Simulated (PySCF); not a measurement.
# What LDA and B3LYP cost for CHF3Ga

CHF3Ga (SMILES FC(F)F.[Ga+]) has 6 atoms, and is taken here with a charge of +1 and with spin multiplicity 1. A run at the B3LYP-D3(BJ)/def2-TZVP level (178 basis functions) took 8.8 s in PySCF, on 1 thread of an Arm Neoverse N1. Every run below took under a minute.

Neighbour distances: C–F 1.30 to 1.40 Å, C–H 1.10 Å. No bond of normal length joins CHF3 and Ga, which come within 2.35 Å. Single points, run with PySCF 2.14.0 (with in-house routines). Settings: def2-TZVP (178 functions); density fitting. Each one ran with 1 thread of an Arm Neoverse N1.

| Method | Energy (hartree) | HOMO–LUMO gap (eV) | Wall time |
| --- | --- | --- | --- |
| LDA | −2257.74344 | 5.75 | 15 s |
| r²SCAN-D3(BJ) | −2262.83434 | 6.35 | 26 s |
| B3LYP-D3(BJ) | −2263.05502 | 7.52 | 8.8 s |
| HSE06 | −2262.44261 | 7.15 | 21 s |
| PBE0-D3(BJ) | −2262.41616 | 7.90 | 9.2 s |

With matching settings and hardware, PBE0-D3(BJ) took about 0.62 times as long as LDA. A ratio under one can come from fewer iterations or a quieter host. No ratio to LDA is drawn for r²SCAN-D3(BJ), since the runs differ in settings.

Times are wall-clock times, each measured once on a shared host, where other jobs can slow it. The results hold for the settings shown, and need not be converged.
